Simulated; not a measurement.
# CH5KSSn at 2 levels of theory: results, times and hardware

CH5KSSn has 9 atoms, and is taken here as neutral and with spin multiplicity 1. A run at the r²SCAN-D4/def2-SVP level (107 basis functions) needed 8.7 s, on 2 threads of an Intel Xeon at 2.5 GHz (Skylake/Cascade Lake). Every run below took under ten seconds.

Neighbour distances include: K–Sn 3.24 Å, Sn–S 2.49 Å, K–S 3.15 Å, C–S 1.83 Å. Single points, run with an electronic-structure code. Each one ran with 2 threads of an Intel Xeon at 2.5 GHz (Skylake/Cascade Lake).
- r²SCAN-D4 (def2-SVP, 107 functions; no search from other starts; core potential): 8.7 s; energy −1253.31972 hartree
- HF (STO-3G, 59 functions): 3.3 s; energy −6989.85137 hartree

No cost ratio is given, since the runs differ in settings.

The r²SCAN-D4/def2-SVP run was launched with `dft run input.yaml --threads 2 --pin off --max-ram 4350MiB --events-out events.jsonl --progress --plain --runs-dir runs`.

Times are wall-clock times, each measured once on a host shared with other jobs, which makes it rough. The times of the program are those of a development build of December 2026. Unless noted, its times include a search for a lower state from other starts. Results belong to these settings; their convergence is not shown here.
